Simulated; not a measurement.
# VB26As27 at 2 levels of theory: results, times and hardware

The system is a supercell of composition VB26As27. A run at the r²SCAN level (54 atoms, 2×2×2 k mesh) needed 96 s, on 4 threads of an AMD EPYC 9R14 (Zen 4). Every run below took under five minutes.

Starting cell: 54 atoms, edges of 10.134 Å, angles of 60°, 13.63 Å³ per atom. Relaxation of the atoms, run with an electronic-structure code. Further output: populations and field gradients. Settings: plane waves to 420 eV with PAW; a 2×2×2 k mesh; spin-polarised. PBE took 2.8 min on 4 threads of an AMD EPYC 9R14 (Zen 4). Result: gap 0.74 eV, net moment 2.00 μB.

Cell: 54 atoms, edges of 10.134 Å, angles of 60°, 13.63 Å³ per atom. Its atoms' positions may differ from those above. Single point with forces, stress, populations and field gradients, computed with an electronic-structure code. Settings: plane waves to 500 eV with PAW; a 2×2×2 k mesh; spin-polarised. r²SCAN took 96 s on 4 threads of an AMD EPYC 9R14 (Zen 4). Result: gap 1.27 eV, pressure 4.2 GPa, largest force 0.061 eV/Å, net moment 2.00 μB.

The r²SCAN run was launched with `dft run input.yaml --threads 4 --pin off --max-ram 10240MiB --backend cpu --events-out ev --progress --plain --runs-dir out`.

Times are wall-clock times, each measured once on a host shared with other jobs, which makes it rough. The times of the program are those of a development build of December 2026. With spin, its times can include a search for a lower state. Gaps lie between the cell's highest filled and lowest empty level on the k mesh. The results hold for the settings shown, and need not be converged.
